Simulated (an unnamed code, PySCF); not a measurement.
What r²SCAN cost for C4H8F2O2

C4H8F2O2 (SMILES COC(CF)OCF) has 16 atoms, and is taken here as neutral and with spin multiplicity 1.

Neighbour distances: C–F 1.37 to 1.38 Å, C–O 1.37 to 1.43 Å, C–C 1.53 Å, C–H 1.09 to 1.11 Å. Single points, computed with the unnamed code. Each run used 4 threads of an Arm Neoverse V1.

Method     Basis                     Energy (hartree)  Wall time  Notes
r²SCAN-D4  def2-SVP (152 functions)  −506.70388        2.2 s      no search from other starts
HF         STO-3G (48 functions)     −498.02956        0.20 s

No ratio is drawn from the two times, since the runs differ in settings.

Another geometry was used too. Neighbour distances: C–F 1.37 Å, C–O 1.37 to 1.40 Å, C–C 1.51 Å, C–H 1.10 to 1.11 Å. NMR calculation, run with PySCF 2.14.0 (with in-house routines). Settings: pcSseg-1 (176 functions); density fitting; B97-2. Result: mean C shielding 98.9 ppm, mean H shielding 27.02 ppm, HOMO–LUMO gap 9.19 eV.

The r²SCAN-D4/def2-SVP run was launched with:
    dft run input.yaml --threads 4 --pin off --max-ram 7830MiB --events-out events.jsonl --progress --plain --runs-dir runs

Times are wall-clock times, each measured once on a shared host, where other jobs can slow it. The times of the unnamed code are those of a development build of December 2026. Unless noted, its times include a search for a lower state from other starts. Results belong to these settings; their convergence is not shown here.
